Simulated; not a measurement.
What r²SCAN and MP2 cost for AlSiNF2

AlSiNF2 (SMILES [F][Al]([F])[N]=[Si]) has 5 atoms, and is taken here as neutral and with spin multiplicity 1. A run at the MP2/def2-TZVPP level (177 basis functions) finished in 11 s, on 1 thread of an AMD EPYC (Zen 3).

Neighbour distances: Al–F 1.67 Å, Si–N 1.60 Å, Al–N 1.78 Å. Single points, computed with an electronic-structure code. Each one ran with 1 thread of an AMD EPYC (Zen 3).

Method   Basis                       Energy (hartree)  Correlation energy (hartree)  HOMO–LUMO gap (eV)  Dipole (D)  Wall time  Notes
PBE0     def2-TZVPD (203 functions)  −786.18425        –                             6.36                3.58        22 s       also forces
MP2      def2-TZVPP (177 functions)  −785.36506        −0.86472                      –                   –           11 s       13 frozen orbitals
CCSD(T)  def2-SVP (78 functions)     −784.68428        −0.69780                      –                   –           9.3 s      13 frozen orbitals

No ratio to PBE0/def2-TZVPD is drawn for MP2/def2-TZVPP or CCSD(T)/def2-SVP, since the runs differ in settings.

Another geometry was used too. Neighbour distances: Al–F 1.65 Å, Si–N 1.60 Å, Al–N 1.76 Å. Single point, run with an electronic-structure code. Settings: def2-SVP (78 functions); no search from other starts. r²SCAN-D4 took 3.9 s on 1 thread of an AMD EPYC (Zen 3). Result: energy −786.00292 hartree, HOMO–LUMO gap 4.86 eV.

The MP2/def2-TZVPP run was launched with:
    dft run input.yaml --threads 1 --pin off --max-ram 2610MiB --events-out events.jsonl --progress --plain --runs-dir runs

Times are wall-clock times, each measured once on a host shared with other jobs, which makes it rough. The times of the program are those of a development build of December 2026. Unless noted, its times include a search for a lower state from other starts. The results hold for the settings shown, and need not be converged.
